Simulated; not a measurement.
# Mn6: results and run times by method

Mn6 has 6 atoms, and is taken here with a charge of +1 and with spin multiplicity 24, which need not be its ground state. A run at the RPA@PBE/def2-TZVP level (270 basis functions) needed 49 s, on 4 threads of an AMD EPYC 7R43 (Zen 3), building on an earlier run. Every run below took under a minute.

Neighbour distances: Mn–Mn 2.74 to 3.26 Å. Single points, computed with an electronic-structure code. Settings: def2-TZVP (270 functions); unrestricted; no search from other starts; started from an earlier run. Each run used 4 threads of an AMD EPYC 7R43 (Zen 3).
- LDA: 16 s; energy −6891.65318 hartree
- PBE-D4 (also forces): 48 s; energy −6904.40774 hartree
- r²SCAN-D4: 45 s; energy −6905.71426 hartree
- PBE0-D4: 55 s; energy −6904.54677 hartree
- MP2 (30 frozen orbitals): 58 s; energy −6901.04451 hartree, correlation energy −2.15107 hartree
- RPA@PBE (30 frozen orbitals): 49 s; energy −6901.91437 hartree, correlation energy −3.62877 hartree

No ratio to PBE-D4 is drawn for the higher levels, since the runs differ in settings. ⟨S²⟩ of the unrestricted determinant reaches 149.37, against 143.75 for a pure spin state.

The RPA@PBE run was launched with `dft run in.yaml --threads 4 --pin off --events-out ev --progress --plain --max-ram 4787MiB`.

Times are wall-clock times, each measured once on a host shared with other jobs, which makes it rough. The program was a development build of December 2026, and later builds may differ in speed. The results hold for the settings shown, and need not be converged.
